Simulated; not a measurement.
How long does CCSDT(Q) take for GeSiN?

GeSiN has 3 atoms, and is taken here as neutral and with spin multiplicity 4, which need not be its ground state. A run at the CCSDT(Q)/cc-pVTZ level (107 basis functions) took 1.8 min, on one NVIDIA H100 GPU and 2 threads of an AMD EPYC 7R13 (Zen 3). Every run below took under five minutes.

Neighbour distances: Ge–N 1.72 Å, Si–N 1.64 Å. Single points, computed with an electronic-structure code.

Method               Basis                    Energy (hartree)  Correlation energy (hartree)  Wall time  Hardware                                            Notes
PBE                  cc-pVDZ (59 functions)   −2420.56314       –                             13 s       1 thread, Arm Neoverse V1                           unrestricted
r²SCAN               cc-pVDZ (59 functions)   −2421.01293       –                             17 s       1 thread, Arm Neoverse V1                           unrestricted
HF                   cc-pVDZ (59 functions)   −2418.59508       –                             8.5 s      1 thread, Arm Neoverse V1                           unrestricted
B3LYP                cc-pVDZ (59 functions)   −2421.13206       –                             6.0 s      1 thread, Arm Neoverse V1                           unrestricted
PBE0                 cc-pVDZ (59 functions)   −2420.62263       –                             6.0 s      1 thread, Arm Neoverse V1                           unrestricted
ωB97M-V              cc-pVDZ (59 functions)   −2420.91093       –                             19 s       1 thread, Arm Neoverse V1                           unrestricted
PBE-QIDH             cc-pVDZ (59 functions)   −2420.11004       –                             11 s       1 thread, Arm Neoverse V1                           20 frozen orbitals; unrestricted
RPA@PBE              cc-pVDZ (59 functions)   −2419.03683       −0.51832                      18 s       1 thread, Arm Neoverse V1                           20 frozen orbitals; unrestricted
FIC-NEVPT4(SD)(7,7)  STO-3G (32 functions)    −2391.08917       –                             9.5 s      1 thread, Arm Neoverse V1                           frozen core; restricted open-shell
CCSD(T)              cc-pVDZ (59 functions)   −2418.91483       −0.32371                      54 s       1 thread, Arm Neoverse V1                           20 frozen orbitals; unrestricted
CCSDT(Q)             cc-pVTZ (107 functions)  −2419.09507       −0.39797                      1.8 min    1 × NVIDIA H100 + 2 threads, AMD EPYC 7R13 (Zen 3)  20 frozen orbitals; unrestricted
full CI              STO-3G (32 functions)    −2391.10149       –                             8.0 s      1 thread, Arm Neoverse V1                           20 frozen orbitals; restricted open-shell

No ratio to PBE/cc-pVDZ is drawn for the higher levels, because of different hardware or settings or searches for a lower state. Some correlated runs don't start from the lowest Hartree–Fock determinant. ⟨S²⟩ of the unrestricted determinant reaches 4.06, against 3.75 for a pure spin state. The T1 diagnostic reaches 0.097, so coupled cluster is less dependable here than usual.

Another geometry was used too. Neighbour distances: Ge–N 1.73 Å, Si–N 1.69 Å. The geometry need not be a minimum. Single points, computed with an electronic-structure code. Settings: cc-pVDZ (59 functions); unrestricted. Each one ran with 1 thread of an Arm Neoverse V1.

Method  Energy (hartree)  Correlation energy (hartree)  Wall time  Notes
PBE     −2420.56422       –                             16 s
MP2     −2418.88524       −0.28958                      3.0 s      15 frozen orbitals; no search from other starts

No cost ratio is given, since the runs differ in settings. ⟨S²⟩ of the unrestricted determinant reaches 4.10, against 3.75 for a pure spin state.

The CCSDT(Q)/cc-pVTZ run was launched with:
    dft run in.yaml --threads 2 --pin off --events-out ev --progress --plain --max-ram 24576MiB --backend cuda --devices 0, --max-vram 18GiB

Each time is the wall time of a single run on a shared host, where other jobs can slow it. Other jobs may have used the GPU too. The times of the program are those of a development build of December 2026. Unless noted, its times include a search for a lower state from other starts. Results belong to these settings; their convergence is not shown here.
